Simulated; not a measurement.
# C3H9F3GaN at 3 levels of theory: results, times and hardware

C3H9F3GaN has 17 atoms, and is taken here as neutral and with spin multiplicity 3, which need not be its ground state. A run at the PBE0-D4/def2-TZVP level (319 basis functions) took 93 s, on 4 threads of an AMD EPYC. Every run below took under five minutes.

Neighbour distances: Ga–F 1.78 Å, Ga–N 2.07 Å, C–N 1.48 Å, C–H 1.11 Å. Single points, computed with an electronic-structure code. Settings: def2-TZVP (319 functions); unrestricted; no search from other starts. Hardware for each run: 4 threads of an AMD EPYC.
- PBE-D4 (started from an earlier run): 79 s; energy −2398.20032 hartree
- r²SCAN-D4 (started from an earlier run): 67 s; energy −2398.75374 hartree
- PBE0-D4: 93 s; energy −2398.22877 hartree

No ratio to PBE-D4 is drawn for r²SCAN-D4 or PBE0-D4, because of different settings or a start from an earlier run.

The PBE0-D4 run was launched with `dft run in.yaml --threads 4 --pin off --events-out ev --progress --plain --max-ram 4787MiB`.

Each time is the wall time of a single run on a shared host, where other jobs can slow it. The program was a development build of December 2026, and later builds may differ in speed. Results belong to these settings; their convergence is not shown here.
